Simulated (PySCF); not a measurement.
What CAM-B3LYP and B3LYP cost for C3H2N3OPb

C3H2N3OPb has 10 atoms, and is taken here with a charge of +1 and with spin multiplicity 1. A run at the B3LYP level (134 basis functions) took 5.3 s in PySCF, on 4 threads of an Arm Neoverse V2, building on an earlier run.

Neighbour distances: Pb–O 2.30 Å, Pb–N 2.07 Å, C–N 1.19 Å, O–H 0.97 Å. Single points with forces, run with PySCF 2.14.0. Settings: Pb def2-SVP with ECP60, N def2-SVP, C def2-SVP, O def2-SVP, H def2-SVP (134 functions); density fitting; started from an earlier run. Hardware for each run: 4 threads of an Arm Neoverse V2.

Method     Energy (hartree)  HOMO–LUMO gap (eV)  Wall time
B3LYP      −547.15952        3.21                5.3 s
CAM-B3LYP  −546.89737        6.02                6.9 s

No cost ratio is given, because of a start from an earlier run.

The B3LYP run was launched with:
    OMP_NUM_THREADS=4 python run.py

Times are wall-clock times, each measured once on a shared host, where other jobs can slow it. The results hold for the settings shown, and need not be converged.
